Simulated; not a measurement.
# CH3SiSn at 2 levels of theory: results, times and hardware

CH3SiSn (SMILES [CH3][Sn]#[Si]) has 6 atoms, and is taken here as neutral and with spin multiplicity 2. A run at the r²SCAN-D4/def2-SVP level (73 basis functions) needed 4.8 s, on 1 thread of an Intel Xeon Platinum 8259CL (Cascade Lake). Every run below took under a minute.

Neighbour distances: Sn–Si 2.54 Å, Sn–C 2.28 Å, C–H 1.09 Å. Single points, computed with an electronic-structure code. Settings: unrestricted. Each one ran with 1 thread of an Intel Xeon Platinum 8259CL (Cascade Lake).

| Method | Basis | Energy (hartree) | Wall time | Notes |
| --- | --- | --- | --- | --- |
| r²SCAN-D4 | def2-SVP (73 functions) | −543.51104 | 4.8 s | no search from other starts; core potential |
| HF | STO-3G (44 functions) | −6287.92517 | 11 s |  |

No cost ratio is given, since the runs differ in settings. ⟨S²⟩ of the unrestricted determinant reaches 1.13, against 0.75 for a pure spin state.

The r²SCAN-D4/def2-SVP run was launched with `dft run input.yaml --threads 1 --pin off --max-ram 2610MiB --events-out events.jsonl --progress --plain --runs-dir runs`.

Each time is the wall time of a single run on a host shared with other jobs, which makes it rough. The times of the program are those of a development build of December 2026. Unless noted, its times include a search for a lower state from other starts. The results hold for the settings shown, and need not be converged.
